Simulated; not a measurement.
# GaBHCl at 11 levels of theory: results, times and hardware

GaBHCl has 4 atoms, and is taken here with a charge of +1 and with spin multiplicity 4, which need not be its ground state. A run at the CCSDT(Q)/cc-pVDZ level (64 basis functions) took 2.4 min, on 1 thread of an Arm Neoverse V1. Every run below took under five minutes.

Neighbour distances: Ga–Cl 2.11 Å, Ga–B 1.91 Å, B–H 1.18 Å. Single points, computed with an electronic-structure code. Settings: cc-pVDZ (64 functions). Each run used 1 thread of an Arm Neoverse V1.

| Method | Energy (hartree) | Correlation energy (hartree) | Wall time | Notes |
| --- | --- | --- | --- | --- |
| PBE | −2409.47106 | – | 10 s | unrestricted |
| r²SCAN | −2409.93140 | – | 24 s | unrestricted |
| HF | −2407.54253 | – | 6.0 s | unrestricted |
| B3LYP | −2410.04783 | – | 17 s | unrestricted |
| PBE0 | −2409.54308 | – | 7.5 s | unrestricted |
| ωB97M-V | −2409.82940 | – | 25 s | unrestricted |
| B2PLYP | −2409.38362 | – | 27 s | 20 frozen orbitals; unrestricted |
| MP2 | −2407.76044 | −0.22019 | 15 s | 20 frozen orbitals; restricted open-shell; density fitting; also forces |
| RPA@PBE | −2407.93778 | −0.45879 | 17 s | 20 frozen orbitals; unrestricted |
| CCSD(T) | −2407.80612 | −0.26359 | 48 s | 20 frozen orbitals; unrestricted |
| CCSDT(Q) | −2407.80894 | −0.26640 | 2.4 min | 20 frozen orbitals; unrestricted |

No ratio to PBE is drawn for the higher levels, because of different settings or searches for a lower state. CCSDT(Q) lies 2.82 millihartree below CCSD(T). The T1 diagnostic reaches 0.047, so coupled cluster is less dependable here than usual.

The CCSDT(Q) run was launched with `dft run in.yaml --threads 1 --pin off --events-out ev --progress --plain --max-ram 2393MiB`.

Times are wall-clock times, each measured once on a shared host, where other jobs can slow it. The program was a development build of December 2026, and later builds may differ in speed. Unless noted, its times include a search for a lower state from other starts. The results hold for the settings shown, and need not be converged.
